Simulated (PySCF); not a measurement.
# Timings for B2N2H7Br: CAM-B3LYP and PBE0

B2N2H7Br (SMILES Br[BH-]1[NH2+][BH2-][NH2+]1) has 12 atoms, and is taken here as neutral and with spin multiplicity 1. A TDDFT calculation at the PBE0/def2-SVPD level (177 basis functions) took 15 s in PySCF, on 1 thread of an Arm Neoverse V2. Every run below took under a minute.

Neighbour distances: B–Br 2.00 Å, B–N 1.58 to 1.60 Å, N–H 1.02 Å, B–H 1.21 to 1.22 Å. TDDFT calculation with polarisability, run with PySCF 2.14.0 (with in-house routines). Settings: def2-SVPD (177 functions); density fitting; continuum solvent, dichloromethane. CAM-B3LYP (6 singlets) took 13 s on 1 thread of an AMD EPYC 9R45 (Zen 5). Result: lowest singlet excitation 7.14 eV, HOMO–LUMO gap 9.94 eV.

Another geometry was used too. Neighbour distances: B–Br 1.98 Å, B–N 1.58 to 1.60 Å, N–H 1.01 to 1.02 Å, B–H 1.18 Å. TDDFT calculation with polarisability, run with PySCF 2.14.0 (with in-house routines). Settings: def2-SVPD (177 functions); density fitting. PBE0 (6 singlets and 2 triplets) took 15 s on 1 thread of an Arm Neoverse V2. Result: lowest singlet excitation 6.60 eV, HOMO–LUMO gap 7.59 eV.

Times are wall-clock times, each measured once on a shared host, where other jobs can slow it. The results hold for the settings shown, and need not be converged.
